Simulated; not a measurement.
How long does r²SCAN take for Na2YCl4?

The system is a periodic cell of composition Na2YCl4. A run at the r²SCAN level (7 atoms, 8×8×6 k mesh) took 12 min, on 1 thread of an Intel Xeon Platinum 8488C (Sapphire Rapids).

Cell: 7 atoms, space group P1, edges of 5.384, 5.480 and 7.854 Å, angles of 106.1°, 105.1° and 102.5°, 29.19 Å³ per atom. Single points with forces, stress, bands on a path, DOS, Bader charges and populations, run with an electronic-structure code. Settings: an 8×8×6 k mesh; no spin polarisation. Each run used 1 thread of an Intel Xeon Platinum 8488C (Sapphire Rapids).

Method  Basis        Gap (eV)  Pressure (GPa)  Largest force (eV/Å)  Wall time  Notes
PBE     PAW, 420 eV  none      0.0             0.005                 7.6 min
r²SCAN  PAW, 500 eV  none      −0.6            0.037                 12 min     also fields on a grid

No ratio is drawn from the two times, since the runs differ in settings.

The r²SCAN run was launched with:
    dft run input.yaml --threads 1 --pin off --max-ram 2560MiB --backend cpu --events-out ev --progress --plain --runs-dir out

Each time is the wall time of a single run on a shared host, where other jobs can slow it. The program was a development build of December 2026, and later builds may differ in speed. The results hold for the settings shown, and need not be converged.
